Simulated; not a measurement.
# What PBE and HSE06 cost for NaBeSb

The system is a crystal of composition NaBeSb. A run at the HSE06 level (6 atoms, 6×6×2 k mesh) took 37 s, on one NVIDIA H100 GPU and 2 threads of an AMD EPYC 7R13 (Zen 3).

Cell: 6 atoms, space group P6_3/mmc, edges of 4.153, 4.153 and 9.286 Å, angles of 90°, 90° and 120°, 23.12 Å³ per atom. Single points, computed with an electronic-structure code. Settings: a 6×6×2 k mesh; no spin polarisation.

| Method | Basis | Gap (eV) | Pressure (GPa) | Wall time | Hardware | Notes |
| --- | --- | --- | --- | --- | --- | --- |
| PBE | PAW, 420 eV | 1.06 | – | 39 s | 2 threads, AMD EPYC 7R13 (Zen 3) | also fields on a grid and optical spectra |
| r²SCAN | PAW, 500 eV | 1.33 | – | 57 s | 2 threads, AMD EPYC 7R13 (Zen 3) | also fields on a grid and optical spectra |
| HSE06 | PAW, 420 eV | 1.63 | −0.2 | 37 s | 1 × NVIDIA H100 + 2 threads, AMD EPYC 7R13 (Zen 3) | also forces, stress and bands on a path |

No ratio to PBE is drawn for r²SCAN or HSE06, since the runs differ in hardware or settings. The gap is 0.57 eV wider with HSE06 than with PBE.

The r²SCAN run was launched with `dft run input.yaml --threads 2 --pin off --max-ram 29491MiB --backend cpu --events-out ev --progress --plain --runs-dir out`.

Times are wall-clock times, each measured once on a shared host, where other jobs can slow it. Other jobs may have used the GPU too. The program was a development build of December 2026, and later builds may differ in speed. Gaps are read on the k mesh, which can miss the band edges. Results belong to these settings; their convergence is not shown here.
